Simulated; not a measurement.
# BSi40H23O8Cl2: results and run times by method

The system is a slab of composition BSi40H23O8Cl2. A run at the HSE06-D3(BJ) level (74 atoms, 1×1×1 k mesh) took 25 s, on one NVIDIA H100 GPU and 4 threads of an AMD EPYC 7R13 (Zen 3).

Cell: 74 atoms, edges of 10.862, 10.862 and 24.070 Å, angles of 90°. Single points, computed with an electronic-structure code. Settings: a 1×1×1 k mesh; no spin polarisation. Hardware for each run: one NVIDIA H100 GPU and 4 threads of an AMD EPYC 7R13 (Zen 3).
- PBE (plane waves to 420 eV with PAW; also forces): 16 s; gap 1.33 eV, largest force 0.311 eV/Å
- RPBE (plane waves to 420 eV with PAW; also forces): 15 s; gap 1.40 eV, largest force 0.390 eV/Å
- r²SCAN (plane waves to 500 eV with PAW; also forces): 13 s; gap 1.58 eV, largest force 0.504 eV/Å
- HSE06-D3(BJ) (plane waves to 420 eV with PAW): 25 s; gap 2.07 eV

No ratio to PBE is drawn for r²SCAN or HSE06-D3(BJ), since the runs differ in settings. From PBE to HSE06-D3(BJ) the gap goes from 1.33 to 2.07 eV.

Times are wall-clock times, each measured once on a shared host, where other jobs can slow it. Other jobs may have used the GPU too. The program was a development build of December 2026, and later builds may differ in speed. Gaps lie between the cell's highest filled and lowest empty level on the k mesh. The results hold for the settings shown, and need not be converged.
